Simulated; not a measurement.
How long does r²SCAN take for W2Pd2Se?

The system is a crystal of composition W2Pd2Se. A run at the r²SCAN level (5 atoms, 16×16×16 k mesh) took 2.2 min, on 1 thread of an Intel Xeon Platinum 8375C (Ice Lake).

Cell: 5 atoms, space group I4/mmm, edges of 10.755 Å, angles of 165.1°, 165.1° and 21.1°, 16.41 Å³ per atom. Single points with forces and stress, run with an electronic-structure code. Settings: a 16×16×16 k mesh; no spin polarisation. Each run used 1 thread of an Intel Xeon Platinum 8375C (Ice Lake).

Method  Basis        Gap (eV)  Pressure (GPa)  Largest force (eV/Å)  Wall time  Notes
PBE     PAW, 420 eV  none      0.0             0.003                 3.6 min    also bands on a path, DOS, Bader charges, populations and fields on a grid
r²SCAN  PAW, 500 eV  none      −3.4            0.211                 2.2 min

No ratio is drawn from the two times, since the runs differ in settings.

The r²SCAN run was launched with:
    dft run input.yaml --threads 1 --pin off --max-ram 2560MiB --backend cpu --events-out ev --progress --plain --runs-dir out

Each time is the wall time of a single run on a host shared with other jobs, which makes it rough. The program was a development build of December 2026, and later builds may differ in speed. Results belong to these settings; their convergence is not shown here.
